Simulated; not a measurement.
# Timings for C3H2F2: LDA, CCSD(T) and more

C3H2F2 (SMILES FC1(F)C=C1) has 7 atoms, and is taken here as neutral and with spin multiplicity 1. A run at the CCSD(T)/def2-TZVPP level (183 basis functions) needed 56 s, on 2 threads of an Arm Neoverse V2. Every run below took under a minute.

Neighbour distances: C–F 1.35 Å, C–C 1.31 to 1.44 Å, C–H 1.08 Å. Single points, computed with an electronic-structure code. Each one ran with 2 threads of an Arm Neoverse V2.

| Method | Basis | Energy (hartree) | Correlation energy (hartree) | HOMO–LUMO gap (eV) | Dipole (D) | Wall time | Notes |
| --- | --- | --- | --- | --- | --- | --- | --- |
| LDA | def2-TZVPP (183 functions) | −312.92542 | – | 5.10 | – | 0.85 s |  |
| revPBE-D4 | def2-TZVPP (183 functions) | −315.16445 | – | 5.25 | – | 1.5 s |  |
| B97M-V | def2-TZVPP (183 functions) | −315.17896 | – | 6.03 | – | 6.5 s |  |
| r²SCAN-D4 | def2-TZVPP (183 functions) | −315.09743 | – | 5.77 | 2.83 | 3.8 s | also forces |
| HSE06-D4 | def2-TZVPP (183 functions) | −314.90781 | – | 7.07 | – | 2.4 s |  |
| PBE0-D4 | def2-TZVPP (183 functions) | −314.92247 | – | 7.87 | – | 2.0 s |  |
| ωB97X-V | def2-TZVPP (183 functions) | −315.14655 | – | 12.62 | – | 5.5 s |  |
| B2PLYP | def2-TZVPP (183 functions) | −315.03729 | – | – | – | 3.8 s | 5 frozen orbitals |
| MP2 | def2-QZVPP (345 functions) | −314.73080 | −1.03664 | – | – | 13 s | 5 frozen orbitals |
| RPA@PBE | def2-TZVPP (183 functions) | −315.09156 | −1.46465 | – | – | 3.7 s | 5 frozen orbitals |
| CCSD(T) | def2-TZVPP (183 functions) | −314.68943 | −1.00874 | – | – | 56 s | 5 frozen orbitals |

With matching settings and hardware, B2PLYP/def2-TZVPP took about 2.5 times as long as revPBE-D4/def2-TZVPP, RPA@PBE/def2-TZVPP about 2.4 times and CCSD(T)/def2-TZVPP about 37 times. No ratio to revPBE-D4/def2-TZVPP is drawn for r²SCAN-D4/def2-TZVPP or MP2/def2-QZVPP, since the runs differ in settings.

The CCSD(T)/def2-TZVPP run was launched with `dft run in.yaml --threads 2 --pin off --events-out ev --progress --plain --max-ram 4352MiB`.

Each time is the wall time of a single run on a host shared with other jobs, which makes it rough. The program was a development build of December 2026, and later builds may differ in speed. Unless noted, its times include a search for a lower state from other starts. Results belong to these settings; their convergence is not shown here.
